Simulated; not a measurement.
# Timings for MgPtH3: PBE, PBE0 and more

MgPtH3 has 5 atoms, and is taken here with a charge of −1 and with spin multiplicity 3, which need not be its ground state. A run at the PBE0-D4/def2-SVPD level (80 basis functions) took 2.7 s, on 4 threads of an Intel Xeon at 2.5 GHz (Skylake/Cascade Lake). Every run below took under a minute.

Neighbour distances: Mg–Pt 2.42 Å, Pt–H 1.63 to 1.71 Å, Mg–H 1.99 Å. Single points, computed with an electronic-structure code. Settings: unrestricted; core potential. Hardware for each run: 4 threads of an Intel Xeon at 2.5 GHz (Skylake/Cascade Lake).

| Method | Basis | Energy (hartree) | Wall time | Notes |
| --- | --- | --- | --- | --- |
| LDA | def2-TZVPPD | −320.13184 | 4.2 s |  |
| PBE-D4 | def2-TZVPPD | −321.18823 | 6.4 s |  |
| r²SCAN-D4 | def2-TZVPPD | −321.29596 | 8.5 s |  |
| B3LYP-D4 | def2-TZVPPD | −321.33761 | 5.6 s |  |
| PBE0-D4 | def2-SVPD (80 functions) | −321.05768 | 2.7 s |  |
| ωB97M-V | def2-TZVPPD | −321.12695 | 17 s |  |
| B2PLYP | def2-TZVPPD | −321.04671 | 8.3 s | 1 frozen orbital |

No ratio to PBE-D4/def2-TZVPPD is drawn for the higher levels, because of different settings or searches for a lower state.

The PBE0-D4/def2-SVPD run was launched with `dft run input.yaml --threads 4 --pin off --max-ram 10240MiB --backend cpu --events-out ev --progress --plain --runs-dir out`.

Times are wall-clock times, each measured once on a shared host, where other jobs can slow it. The times of the program are those of a development build of December 2026. Unless noted, its times include a search for a lower state from other starts. Results belong to these settings; their convergence is not shown here.
